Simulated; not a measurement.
# What PBE and r²SCAN cost for Ta2WRu

The system is a crystal of composition Ta2WRu. A relaxation of cell and atoms at the r²SCAN level (4 atoms, 12×12×12 k mesh) took 90 s, on 1 thread of an Arm Neoverse V1. Every run below took under five minutes.

Starting cell: 4 atoms, space group Fm-3m, edges of 4.518 Å, angles of 60°, 16.30 Å³ per atom. Relaxations of cell and atoms, computed with an electronic-structure code. Settings: a 12×12×12 k mesh; no spin polarisation.

| Method | Basis | Relaxed volume (Å³/atom) | Gap (eV) | Wall time | Hardware |
| --- | --- | --- | --- | --- | --- |
| PBE | PAW, 420 eV | 16.46 | none | 35 s | 1 thread, Arm Neoverse V2 |
| r²SCAN | PAW, 500 eV | 16.22 | none | 90 s | 1 thread, Arm Neoverse V1 |

No cost ratio is given, since the runs differ in hardware and settings.

The r²SCAN run was launched with `dft run input.yaml --threads 1 --pin off --max-ram 2560MiB --backend cpu --events-out ev --progress --plain --runs-dir out`.

Each time is the wall time of a single run on a shared host, where other jobs can slow it. The program was a development build of December 2026, and later builds may differ in speed. Results belong to these settings; their convergence is not shown here.
